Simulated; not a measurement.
# The cost of calculations on Cd3Zn13Se16

The system is a periodic cell of composition Cd3Zn13Se16. A run at the HSE06 level (96 atoms, 1×1×1 shifted k mesh) finished in 3.5 min, on one NVIDIA GB300 GPU and 8 threads of an Arm Neoverse V2.

Cell: 96 atoms, space group P1, edges of 12.101, 13.979 and 13.250 Å, angles of 90°, 23.35 Å³ per atom. Single point with forces, populations and analysis of states, computed with an electronic-structure code. Settings: plane waves to 420 eV with PAW; a 1×1×1 shifted k mesh; no spin polarisation; symmetry off. HSE06 took 3.5 min on one NVIDIA GB300 GPU and 8 threads of an Arm Neoverse V2. Result: gap 3.31 eV, largest force 0.054 eV/Å.

Starting cell: 96 atoms, space group P1, edges of 12.115, 13.990 and 13.250 Å, angles of 90°, 23.39 Å³ per atom. Relaxation of the atoms and part of the cell, run with an electronic-structure code. Further output: populations. Settings: plane waves to 420 eV with PAW; a 1×1×1 shifted k mesh; no spin polarisation; symmetry off. PBEsol took 23 s on one NVIDIA GB300 GPU and 8 threads of an Arm Neoverse V2. Result: relaxed volume 23.35 Å³/atom, gap 2.17 eV.

The HSE06 run was launched with `dft run in.yaml --threads 8 --pin off --max-ram 118750MiB --runs-dir r --events-out ev --progress --plain --backend cuda --devices 0,`.

Times are wall-clock times, each measured once on a shared host, where other jobs can slow it. Other jobs may have used the GPU too. The times of the program are those of a development build of December 2026. Gaps are read on the k mesh, which can miss the band edges. The results hold for the settings shown, and need not be converged.
